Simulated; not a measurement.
# Timings for C2H10BN: BLYP, CCSD(T) and more

C2H10BN (SMILES C[BH-](C)[NH3+]) has 14 atoms, and is taken here as neutral and with spin multiplicity 1. A run at the CCSD(T)/def2-TZVPP level (264 basis functions) needed 2.3 min, on 4 threads of an Arm Neoverse V1. Every run below took under five minutes.

Neighbour distances include: B–N 1.66 Å, B–C 1.61 Å, N–H 1.02 Å, C–H 1.09 to 1.10 Å. Single points, run with an electronic-structure code. Each one ran with 4 threads of an Arm Neoverse V1.

| Method | Basis | Energy (hartree) | Correlation energy (hartree) | HOMO–LUMO gap (eV) | Dipole (D) | Wall time | Notes |
| --- | --- | --- | --- | --- | --- | --- | --- |
| BLYP-D4 | def2-TZVPP (264 functions) | −161.84239 | – | 5.17 | – | 1.9 s |  |
| revPBE-D4 | def2-TZVPP (264 functions) | −161.89760 | – | 5.30 | – | 1.9 s |  |
| B97M-V | def2-TZVPP (264 functions) | −161.92715 | – | 5.82 | – | 7.5 s |  |
| r²SCAN-D4 | def2-TZVPP (264 functions) | −161.82138 | – | 6.31 | 4.78 | 4.2 s | also forces |
| BHLYP-D4 | def2-TZVPP (264 functions) | −161.82954 | – | 9.32 | – | 2.5 s |  |
| HSE06-D4 | def2-TZVPP (264 functions) | −161.71396 | – | 6.65 | – | 2.7 s |  |
| PBE0-D4 | def2-TZVPP (264 functions) | −161.72520 | – | 7.42 | – | 2.4 s |  |
| B2PLYP | def2-TZVPP (264 functions) | −161.76621 | – | – | – | 4.7 s | 4 frozen orbitals |
| MP2 | def2-QZVPP (528 functions) | −161.54319 | −0.76387 | – | – | 25 s | 4 frozen orbitals |
| RPA@PBE | def2-TZVPP (264 functions) | −161.96282 | −1.22785 | – | – | 5.5 s | 4 frozen orbitals |
| CCSD(T) | def2-TZVPP (264 functions) | −161.56792 | −0.79657 | – | – | 2.3 min | 4 frozen orbitals |

On like hardware and at like settings, B2PLYP/def2-TZVPP took about 2.5 times as long as BLYP-D4/def2-TZVPP, RPA@PBE/def2-TZVPP about 2.9 times and CCSD(T)/def2-TZVPP about 71 times. No ratio to BLYP-D4/def2-TZVPP is drawn for r²SCAN-D4/def2-TZVPP or MP2/def2-QZVPP, since the runs differ in settings.

The CCSD(T)/def2-TZVPP run was launched with `dft run in.yaml --threads 4 --pin off --events-out ev --progress --plain --max-ram 10444MiB`.

Each time is the wall time of a single run on a host shared with other jobs, which makes it rough. The program was a development build of December 2026, and later builds may differ in speed. Unless noted, its times include a search for a lower state from other starts. The results hold for the settings shown, and need not be converged.
